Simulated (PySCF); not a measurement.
# How long does PBE0 take for C4H10NP?

C4H10NP (SMILES CCP1(=N)CC1) has 16 atoms, and is taken here as neutral and with spin multiplicity 1. An NMR calculation at the PBE0/pcSseg-1 level (159 basis functions) finished in 18 s in PySCF, on 1 thread of an Arm Neoverse V1. Every run below took under a minute.

Neighbour distances include: P–N 1.56 Å, C–P 1.80 to 1.86 Å, C–C 1.52 to 1.56 Å, N–H 1.01 Å. NMR calculation with field gradients, computed with PySCF 2.14.0 (with in-house routines). Settings: pcSseg-1 (159 functions); density fitting. PBE0 took 18 s on 1 thread of an Arm Neoverse V1. Result: mean C shielding 169.0 ppm, mean H shielding 30.53 ppm, HOMO–LUMO gap 7.00 eV.

Another geometry was used too. Neighbour distances include: P–N 1.55 Å, C–P 1.78 to 1.84 Å, C–C 1.55 to 1.56 Å, N–H 1.07 Å. TDDFT calculation with polarisability, run with PySCF 2.14.0 (with in-house routines). Settings: def2-SVPD (204 functions); density fitting. CAM-B3LYP (5 singlets and 2 triplets) took 28 s on 1 thread of an Arm Neoverse V1. Result: lowest singlet excitation 5.05 eV, HOMO–LUMO gap 8.54 eV.

Times are wall-clock times, each measured once on a shared host, where other jobs can slow it. The results hold for the settings shown, and need not be converged.
